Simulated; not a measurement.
Timings for C2H5FO: PBE, CCSD(T) and more

C2H5FO has 9 atoms, and is taken here with a charge of +1 and with spin multiplicity 2. A run at the CCSD(T)/def2-TZVPP level (194 basis functions) needed 3.8 min, on 4 threads of an Arm Neoverse V1. Every run below took under five minutes.

Neighbour distances: C–F 1.38 Å, C–O 1.36 to 1.41 Å, C–H 1.09 to 1.10 Å. Single points, computed with an electronic-structure code. Settings: unrestricted. Each run used 4 threads of an Arm Neoverse V1.

Method     Basis                       Energy (hartree)  Correlation energy (hartree)  Wall time  Notes
PBE-D4     def2-TZVPP (194 functions)  −253.70833        –                             3.7 s
r²SCAN-D4  def2-TZVPP (194 functions)  −253.85610        –                             6.5 s
B3LYP-D4   def2-TZVPP (194 functions)  −253.98817        –                             3.4 s
PBE0-D4    def2-TZVPP (194 functions)  −253.70832        –                             3.3 s
ωB97M-V    def2-TZVPP (194 functions)  −253.88068        –                             13 s
B2PLYP     def2-TZVPP (194 functions)  −253.79549        –                             6.0 s      4 frozen orbitals
MP2        def2-QZVPP (378 functions)  −253.52280        −0.83628                      32 s       4 frozen orbitals
CCSD(T)    def2-TZVPP (194 functions)  −253.51875        −0.84376                      3.8 min    4 frozen orbitals

No ratio to PBE-D4/def2-TZVPP is drawn for the higher levels, because of different settings or searches for a lower state.

The CCSD(T)/def2-TZVPP run was launched with:
    dft run in.yaml --threads 4 --pin off --events-out ev --progress --plain --max-ram 10444MiB

Times are wall-clock times, each measured once on a host shared with other jobs, which makes it rough. The times of the program are those of a development build of December 2026. Unless noted, its times include a search for a lower state from other starts. The results hold for the settings shown, and need not be converged.
